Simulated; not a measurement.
# C4H8N2: results and run times by method

C4H8N2 (SMILES CN=CC=NC) has 14 atoms, and is taken here as neutral and with spin multiplicity 1. A run at the CCSD(T)/def2-TZVPP level (298 basis functions) took 14 min, on 4 threads of an Arm Neoverse V2.

Neighbour distances: C–N 1.27 to 1.44 Å, C–C 1.47 Å, C–H 1.09 to 1.10 Å. Single points, computed with an electronic-structure code. Each one ran with 4 threads of an Arm Neoverse V2.

| Method | Basis | Energy (hartree) | Correlation energy (hartree) | HOMO–LUMO gap (eV) | Dipole (D) | Wall time | Notes |
| --- | --- | --- | --- | --- | --- | --- | --- |
| LDA | def2-TZVPP (298 functions) | −264.43247 | – | 2.84 | – | 1.4 s |  |
| revPBE-D4 | def2-TZVPP (298 functions) | −266.75261 | – | 3.03 | – | 2.2 s |  |
| B97M-V | def2-TZVPP (298 functions) | −266.78111 | – | 3.73 | – | 9.5 s |  |
| r²SCAN-D4 | def2-TZVPP (298 functions) | −266.63725 | – | 3.42 | 2.73 | 4.6 s | also forces |
| BHLYP-D4 | def2-TZVPP (298 functions) | −266.63753 | – | 8.09 | – | 3.2 s |  |
| HSE06-D4 | def2-TZVPP (298 functions) | −266.46561 | – | 4.70 | – | 3.3 s |  |
| PBE0-D4 | def2-TZVPP (298 functions) | −266.48100 | – | 5.48 | – | 3.0 s |  |
| PBE-QIDH | def2-TZVPP (298 functions) | −266.42863 | – | – | – | 7.0 s | 6 frozen orbitals |
| MP2 | def2-QZVPP (582 functions) | −266.22430 | −1.13460 | – | – | 35 s | 6 frozen orbitals |
| RPA@PBE | def2-TZVPP (298 functions) | −266.74394 | −1.73056 | – | – | 6.5 s | 6 frozen orbitals |
| CCSD(T) | def2-TZVPP (298 functions) | −266.23495 | −1.15754 | – | – | 14 min | 6 frozen orbitals |

With matching settings and hardware, PBE-QIDH/def2-TZVPP took about 5.0 times as long as LDA/def2-TZVPP, RPA@PBE/def2-TZVPP about 4.7 times and CCSD(T)/def2-TZVPP about 620 times. No ratio to LDA/def2-TZVPP is drawn for r²SCAN-D4/def2-TZVPP or MP2/def2-QZVPP, since the runs differ in settings.

The CCSD(T)/def2-TZVPP run was launched with `dft run in.yaml --threads 4 --pin off --events-out ev --progress --plain --max-ram 10444MiB`.

Each time is the wall time of a single run on a host shared with other jobs, which makes it rough. The times of the program are those of a development build of December 2026. Unless noted, its times include a search for a lower state from other starts. Results belong to these settings; their convergence is not shown here.
